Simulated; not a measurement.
# The cost of calculations on C3H7NSi

C3H7NSi has 12 atoms, and is taken here as neutral and with spin multiplicity 1. A run at the r²SCAN-D4/def2-SVP level (109 basis functions) finished in 2.0 s, on 2 threads of an Intel Xeon at 2.7 GHz. Every run below took under ten seconds.

Neighbour distances include: Si–N 1.79 Å, Si–C 1.94 to 2.26 Å, C–N 1.28 Å, C–C 1.50 to 1.52 Å. Single points, computed with an electronic-structure code. Hardware for each run: 2 threads of an Intel Xeon at 2.7 GHz.
- r²SCAN-D4 (def2-SVP, 109 functions; no search from other starts): 2.0 s; energy −462.38094 hartree
- HF (STO-3G, 36 functions): 0.30 s; energy −455.60046 hartree

No ratio is drawn from the two times, since the runs differ in settings.

The r²SCAN-D4/def2-SVP run was launched with `dft run input.yaml --threads 2 --pin off --max-ram 4350MiB --events-out events.jsonl --progress --plain --runs-dir runs`.

Times are wall-clock times, each measured once on a shared host, where other jobs can slow it. The program was a development build of December 2026, and later builds may differ in speed. Unless noted, its times include a search for a lower state from other starts. The results hold for the settings shown, and need not be converged.
